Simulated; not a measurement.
C10H16O3Ti at 2 levels of theory: results, times and hardware

C10H16O3Ti has 30 atoms, and is taken here with a charge of −1 and with spin multiplicity 2. A run at the PBE0-D4/def2-SVP level (293 basis functions) took 32 s, on 4 threads of an Arm Neoverse V1, building on an earlier run. Every run below took under a minute.

Neighbour distances include: Ti–O 1.86 to 1.88 Å, Ti–C 2.22 to 2.87 Å, C–O 1.38 Å, C–C 1.40 to 1.46 Å. Single points, computed with an electronic-structure code. Settings: def2-SVP (293 functions); unrestricted; no search from other starts; started from an earlier run. Hardware for each run: 4 threads of an Arm Neoverse V1.

Method   Energy (hartree)  Wall time
PBE-D4   −1464.49066       20 s
PBE0-D4  −1464.54549       32 s

No cost ratio is given, because of a start from an earlier run. The highest filled level lies above zero in at least one run, where the extra charge is then held only by the finite basis.

The PBE0-D4 run was launched with:
    dft run in.yaml --threads 4 --pin off --events-out ev --progress --plain --max-ram 6963MiB

Times are wall-clock times, each measured once on a host shared with other jobs, which makes it rough. The program was a development build of December 2026, and later builds may differ in speed. The results hold for the settings shown, and need not be converged.
